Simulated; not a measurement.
# AlS at 18 levels of theory: results, times and hardware

AlS has 2 atoms, and is taken here as neutral and with spin multiplicity 2. A run at the CCSD(T)/def2-QZVPP level (140 basis functions) took 17 s, on 4 threads of an Arm Neoverse V1. Every run below took under a minute.

Neighbour distances: Al–S 2.03 Å. The geometry need not be a minimum. Single points, run with an electronic-structure code.

| Method | Basis | Energy (hartree) | Correlation energy (hartree) | Wall time | Hardware | Notes |
| --- | --- | --- | --- | --- | --- | --- |
| PBE | 6-31G (26 functions) | −640.24798 | – | 0.75 s | 1 thread, AMD EPYC 9B14 | unrestricted |
| B97M-V | 6-31G (26 functions) | −640.39218 | – | 2.6 s | 1 thread, AMD EPYC 9B14 | unrestricted |
| r²SCAN | 6-31G (26 functions) | −640.49943 | – | 1.8 s | 1 thread, AMD EPYC 9B14 | unrestricted |
| HF | 6-31G (26 functions) | −639.38208 | – | 0.24 s | 1 thread, AMD EPYC 9B14 | unrestricted |
| B3LYP | 6-31G (26 functions) | −640.58739 | – | 0.51 s | 1 thread, AMD EPYC 9B14 | unrestricted |
| PBE0 | 6-31G (26 functions) | −640.29705 | – | 0.51 s | 1 thread, AMD EPYC 9B14 | unrestricted |
| ωB97M-V | 6-31G (26 functions) | −640.51274 | – | 2.1 s | 1 thread, AMD EPYC 9B14 | unrestricted |
| B2PLYP | 6-31G (26 functions) | −640.26419 | – | 1.2 s | 1 thread, AMD EPYC 9B14 | 10 frozen orbitals; unrestricted |
| MP2 | 6-31G (26 functions) | −639.46258 | −0.08050 | 0.30 s | 1 thread, AMD EPYC 9B14 | 10 frozen orbitals; unrestricted |
| RPA@PBE | 6-31G (26 functions) | −639.51704 | −0.15144 | 1.3 s | 1 thread, AMD EPYC 9B14 | 10 frozen orbitals; unrestricted |
| SC-NEVPT2(3,3) | 6-31G (26 functions) | −639.46303 | – | 0.85 s | 1 thread, Intel Xeon Platinum 8581C (Emerald Rapids) | frozen core; restricted open-shell |
| CCSD(T) | 6-31G (26 functions) | −639.47981 | −0.09773 | 0.78 s | 1 thread, AMD EPYC 9B14 | 10 frozen orbitals; unrestricted |
| CCSD(T) | def2-QZVPP (140 functions) | −639.75499 | −0.26836 | 17 s | 4 threads, Arm Neoverse V1 | 10 frozen orbitals; unrestricted |
| CCSDT | def2-SVPD (51 functions) | −639.45990 | −0.20519 | 11 s | 1 thread, Intel Xeon Platinum 8581C (Emerald Rapids) | 10 frozen orbitals; unrestricted |
| CCSDT(Q) | 6-31G (26 functions) | −639.48119 | −0.09911 | 3.3 s | 1 thread, AMD EPYC 9B14 | 10 frozen orbitals; unrestricted |
| CCSDTQ | 6-31G (26 functions) | −639.48111 | −0.09902 | 24 s | 1 thread, AMD EPYC 9B14 | 10 frozen orbitals; unrestricted |
| full CI | 6-31G (26 functions) | −639.48099 | – | 17 s | 1 thread, AMD EPYC 9B14 | 10 frozen orbitals; restricted open-shell |
| full CI | cc-pVDZ (36 functions) | −639.65075 | – | 31 s | 1 × NVIDIA H100 + 5 threads, AMD EPYC 7R13 (Zen 3) | 10 frozen orbitals; restricted open-shell |

No ratio to PBE/6-31G is drawn for the higher levels, because of different hardware or settings or searches for a lower state. CCSDTQ/6-31G lies 1.30 millihartree below CCSD(T)/6-31G.

Neighbour distances at the start: Al–S 2.03 Å. Geometry optimisations, computed with an electronic-structure code. Settings: unrestricted.

| Method | Basis | Energy (hartree) | Correlation energy (hartree) | Dipole (D) | Wall time | Hardware | Notes |
| --- | --- | --- | --- | --- | --- | --- | --- |
| PBE-D4 | def2-TZVPP (84 functions) | −640.33148 | – | 3.50 | 5.8 s | 2 threads, Arm Neoverse V1 |  |
| B3LYP-D4 | def2-TZVPP (84 functions) | −640.67369 | – | 3.75 | 5.1 s | 2 threads, Arm Neoverse V1 |  |
| B2PLYP | def2-TZVPP (84 functions) | −640.39079 | – | – | 17 s | 2 threads, Arm Neoverse V1 | 10 frozen orbitals |
| MP2 | def2-TZVPP (84 functions) | −639.68505 | −0.21593 | – | 20 s | 1 thread, Arm Neoverse N1 | 10 frozen orbitals |
| CCSD(T) | cc-pV(T+d)Z | −639.73087 | −0.25025 | – | 34 s | 2 threads, Arm Neoverse V2 | 10 frozen orbitals |

No ratio to PBE-D4/def2-TZVPP is drawn for the higher levels, because of different hardware or settings or possibly different numbers of steps.

The CCSD(T)/def2-QZVPP run was launched with `dft run in.yaml --threads 4 --pin off --events-out ev --progress --plain --max-ram 9574MiB`.

Each time is the wall time of a single run on a shared host, where other jobs can slow it. The program was a development build of December 2026, and later builds may differ in speed. Unless noted, its times include a search for a lower state from other starts. Results belong to these settings; their convergence is not shown here.
